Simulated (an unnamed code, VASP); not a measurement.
# WAsN3: PBEsol and r²SCAN

The system is a crystal of composition WAsN3. A relaxation of cell and atoms at the r²SCAN+rVV10 level (10 atoms, 6×6×6 k mesh) took 22 s in the unnamed code, on 4 threads of an Intel Xeon 6975P-C (Granite Rapids).

Starting cell: 10 atoms, space group I4/mcm, edges of 5.445 Å, angles of 120.6°, 120.6° and 89°, 11.31 Å³ per atom. Relaxation of cell and atoms, computed with the unnamed code. Settings: plane waves to 500 eV with PAW; a 6×6×6 k mesh; no spin polarisation. r²SCAN+rVV10 took 22 s on 4 threads of an Intel Xeon 6975P-C (Granite Rapids). Result: relaxed volume 11.42 Å³/atom, no gap.

The cell is the same as at the start above. Single point with forces and stress, computed with VASP 6.6.1. Settings: plane waves to 600 eV with PAW (As, N, W_sv); a 6×6×6 k mesh; no spin polarisation; PBEsol. Result: no gap, pressure 0.6 GPa, largest force 0.033 eV/Å.

The r²SCAN+rVV10 run was launched with `dft run input.yaml --threads 4 --pin off --max-ram 4608MiB --backend cpu --events-out ev --progress --plain --runs-dir out`.

Times are wall-clock times, each measured once on a shared host, where other jobs can slow it. The unnamed code was a development build of December 2026, and later builds may differ in speed. Results belong to these settings; their convergence is not shown here.
